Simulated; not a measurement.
# Si2NH5F: results and run times by method

Si2NH5F has 9 atoms, and is taken here with a charge of −1 and with spin multiplicity 1. A run at the CCSD(T)/def2-SVP level (89 basis functions) took 6.9 s, on 1 thread of an Arm Neoverse V1. Every run below took under a minute.

Neighbour distances include: Si–Si 2.44 Å, Si–F 1.72 Å, Si–N 1.81 Å, Si–H 1.52 to 1.53 Å. Single points, computed with an electronic-structure code. Settings: def2-SVP (89 functions). Each run used 1 thread of an Arm Neoverse V1.

| Method | Energy (hartree) | Correlation energy (hartree) | Wall time | Notes |
| --- | --- | --- | --- | --- |
| PBE | −735.88997 | – | 2.0 s |  |
| SVWN5 | −732.93384 | – | 1.2 s |  |
| r²SCAN | −736.23019 | – | 4.8 s |  |
| HF | −734.40841 | – | 0.97 s |  |
| B3LYP | −736.40017 | – | 2.9 s |  |
| PBE0-D4 | −735.96028 | – | 2.6 s |  |
| ωB97M-V | −736.25770 | – | 13 s |  |
| B2PLYP | −735.96188 | – | 4.2 s | 12 frozen orbitals |
| MP2 | −734.96829 | −0.55987 | 1.2 s | 12 frozen orbitals |
| RPA@PBE | −735.29740 | −0.93307 | 3.6 s | 12 frozen orbitals |
| CCSD(T) | −735.03101 | −0.62259 | 6.9 s | 12 frozen orbitals |

At the same numerical settings on the same kind of machine, B2PLYP took about 2.1 times as long as PBE, MP2 about 0.57 times and RPA@PBE about 1.8 times. A ratio under one can come from fewer iterations or a quieter host. No ratio to PBE is drawn for r²SCAN, ωB97M-V or CCSD(T), because of different settings or possibly different loads on the hosts. MP2 gives 90 % of the correlation energy of CCSD(T).

The CCSD(T) run was launched with `dft run molecule.yaml --threads 1 --pin off --max-ram 3480MiB --events-out events.jsonl --progress --plain --runs-dir runs`.

Each time is the wall time of a single run on a shared host, where other jobs can slow it. The program was a development build of December 2026, and later builds may differ in speed. Unless noted, its times include a search for a lower state from other starts. Results belong to these settings; their convergence is not shown here.
